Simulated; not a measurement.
What HF and r²SCAN cost for CH5F2GaSi

CH5F2GaSi (SMILES [CH3][Ga]([F])[SiH2]F) has 10 atoms, and is taken here as neutral and with spin multiplicity 1. A run at the r²SCAN-D4/def2-SVP level (117 basis functions) needed 1.2 s, on 2 threads of an Intel Xeon 6975P-C (Granite Rapids).

Neighbour distances include: Ga–Si 2.42 Å, Ga–F 1.80 Å, Ga–C 2.06 Å, Si–F 1.62 Å. Single points, computed with an electronic-structure code. Each run used 2 threads of an Intel Xeon 6975P-C (Granite Rapids).

Method     Basis                     Energy (hartree)  HOMO–LUMO gap (eV)  Wall time  Notes
r²SCAN-D4  def2-SVP (117 functions)  −2454.57256       4.48                1.2 s      no search from other starts
HF         STO-3G (47 functions)     −2422.89328       –                   0.28 s

No ratio is drawn from the two times, since the runs differ in settings.

The r²SCAN-D4/def2-SVP run was launched with:
    dft run input.yaml --threads 2 --pin off --max-ram 4350MiB --events-out events.jsonl --progress --plain --runs-dir runs

Times are wall-clock times, each measured once on a shared host, where other jobs can slow it. The program was a development build of December 2026, and later builds may differ in speed. Unless noted, its times include a search for a lower state from other starts. Results belong to these settings; their convergence is not shown here.
